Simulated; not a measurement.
# CuAl7: results and run times by method

CuAl7 has 8 atoms, and is taken here as neutral and with spin multiplicity 3, which need not be its ground state. A run at the PBE0-D4/def2-TZVP level (304 basis functions) took 22 s, on 4 threads of an AMD EPYC 9R14 (Zen 4).

Neighbour distances: Cu–Al 2.42 to 2.47 Å, Al–Al 2.50 to 2.78 Å. Single points, run with an electronic-structure code. Settings: def2-TZVP (304 functions); unrestricted; no search from other starts. Each one ran with 4 threads of an AMD EPYC 9R14 (Zen 4).
- PBE-D4 (started from an earlier run): 9.0 s; energy −3336.53165 hartree
- r²SCAN-D4 (started from an earlier run): 26 s; energy −3337.48337 hartree
- PBE0-D4: 22 s; energy −3336.64618 hartree

No ratio to PBE-D4 is drawn for r²SCAN-D4 or PBE0-D4, because of different settings or a start from an earlier run.

The PBE0-D4 run was launched with `dft run in.yaml --threads 4 --pin off --events-out ev --progress --plain --max-ram 4787MiB`.

Times are wall-clock times, each measured once on a host shared with other jobs, which makes it rough. The times of the program are those of a development build of December 2026. The results hold for the settings shown, and need not be converged.
